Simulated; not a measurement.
# Cu2Se2 at 5 levels of theory: results, times and hardware

Cu2Se2 has 4 atoms, and is taken here as neutral and with spin multiplicity 5, which need not be its ground state. A run at the PBE0-D4/def2-TZVP level (186 basis functions) needed 17 s, on 4 threads of an Arm Neoverse V2, building on an earlier run. Every run below took under a minute.

Neighbour distances: Cu–Se 2.34 Å, Cu–Cu 3.00 Å. Single points, computed with an electronic-structure code. Settings: def2-TZVP (186 functions); unrestricted; no search from other starts; started from an earlier run. Each one ran with 4 threads of an Arm Neoverse V2.
- LDA: 6.5 s; energy −8071.82446 hartree
- PBE-D4: 8.5 s; energy −8082.97997 hartree
- r²SCAN-D4: 33 s; energy −8084.12721 hartree
- HF: 16 s; energy −8077.59282 hartree
- PBE0-D4: 17 s; energy −8083.09342 hartree

No ratio to PBE-D4 is drawn for r²SCAN-D4 or PBE0-D4, because of a start from an earlier run.

The PBE0-D4 run was launched with `dft run in.yaml --threads 4 --pin off --events-out ev --progress --plain --max-ram 4787MiB`.

Each time is the wall time of a single run on a host shared with other jobs, which makes it rough. The times of the program are those of a development build of December 2026. Results belong to these settings; their convergence is not shown here.
